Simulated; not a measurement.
# The cost of calculations on C2H5NaSi

C2H5NaSi (SMILES CC[Si][Na]) has 9 atoms, and is taken here as neutral and with spin multiplicity 1. A run at the r²SCAN-D4/def2-SVP level (86 basis functions) took 2.0 s, on 2 threads of an Arm Neoverse V1.

Neighbour distances: Na–Si 2.74 Å, Si–C 1.92 Å, C–C 1.52 Å, C–H 1.09 to 1.10 Å. Single points, run with an electronic-structure code. Each one ran with 2 threads of an Arm Neoverse V1.

| Method | Basis | Energy (hartree) | Wall time | Notes |
| --- | --- | --- | --- | --- |
| r²SCAN-D4 | def2-SVP (86 functions) | −530.60104 | 2.0 s | no search from other starts |
| HF | STO-3G (33 functions) | −523.01595 | 0.12 s |  |

No cost ratio is given, since the runs differ in settings.

The r²SCAN-D4/def2-SVP run was launched with `dft run input.yaml --threads 2 --pin off --max-ram 4350MiB --events-out events.jsonl --progress --plain --runs-dir runs`.

Times are wall-clock times, each measured once on a shared host, where other jobs can slow it. The program was a development build of December 2026, and later builds may differ in speed. Unless noted, its times include a search for a lower state from other starts. The results hold for the settings shown, and need not be converged.
